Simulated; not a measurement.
# Timings for Si2H2Cl2F2: LDA, CCSD(T) and more

Si2H2Cl2F2 (SMILES F[SiH](F)[SiH](Cl)Cl) has 8 atoms, and is taken here as neutral and with spin multiplicity 1. A run at the CCSD(T)/def2-TZVPP level (258 basis functions) finished in 1.9 min, on 4 threads of an Intel Xeon Platinum 8488C (Sapphire Rapids). Every run below took under five minutes.

Neighbour distances: Si–Cl 2.05 Å, Si–Si 2.35 Å, Si–F 1.59 Å, Si–H 1.48 Å. Single points, run with an electronic-structure code. Each one ran with 4 threads of an Intel Xeon Platinum 8488C (Sapphire Rapids).

| Method | Basis | Energy (hartree) | Correlation energy (hartree) | HOMO–LUMO gap (eV) | Dipole (D) | Wall time | Notes |
| --- | --- | --- | --- | --- | --- | --- | --- |
| LDA | def2-TZVPP (258 functions) | −1694.09039 | – | 5.15 | – | 1.0 s |  |
| BLYP-D4 | def2-TZVPP (258 functions) | −1700.64123 | – | 5.40 | – | 1.4 s |  |
| B97M-V | def2-TZVPP (258 functions) | −1700.19289 | – | 5.81 | – | 4.6 s |  |
| r²SCAN-D4 | def2-TZVPP (258 functions) | −1700.46178 | – | 5.87 | 0.30 | 3.2 s | also forces |
| CAM-B3LYP-D4 | def2-TZVPP (258 functions) | −1700.65767 | – | 9.85 | – | 3.3 s |  |
| HSE06-D4 | def2-TZVPP (258 functions) | −1699.88574 | – | 6.66 | – | 3.0 s |  |
| PBE0-D4 | def2-TZVPP (258 functions) | −1699.92242 | – | 7.44 | – | 2.9 s |  |
| PBE-QIDH | def2-TZVPP (258 functions) | −1699.55959 | – | – | – | 4.3 s | 22 frozen orbitals |
| MP2 | def2-QZVPP (454 functions) | −1698.55645 | −1.21000 | – | – | 15 s | 22 frozen orbitals |
| RPA@PBE | def2-TZVPP (258 functions) | −1698.97257 | −1.76407 | – | – | 3.8 s | 22 frozen orbitals |
| CCSD(T) | def2-TZVPP (258 functions) | −1698.48608 | −1.19327 | – | – | 1.9 min | 22 frozen orbitals |

With matching settings and hardware, PBE-QIDH/def2-TZVPP took about 4.3 times as long as LDA/def2-TZVPP, RPA@PBE/def2-TZVPP about 3.8 times and CCSD(T)/def2-TZVPP about 110 times. No ratio to LDA/def2-TZVPP is drawn for r²SCAN-D4/def2-TZVPP or MP2/def2-QZVPP, since the runs differ in settings.

The CCSD(T)/def2-TZVPP run was launched with `dft run in.yaml --threads 4 --pin off --events-out ev --progress --plain --max-ram 10444MiB`.

Each time is the wall time of a single run on a shared host, where other jobs can slow it. The program was a development build of December 2026, and later builds may differ in speed. Unless noted, its times include a search for a lower state from other starts. Results belong to these settings; their convergence is not shown here.
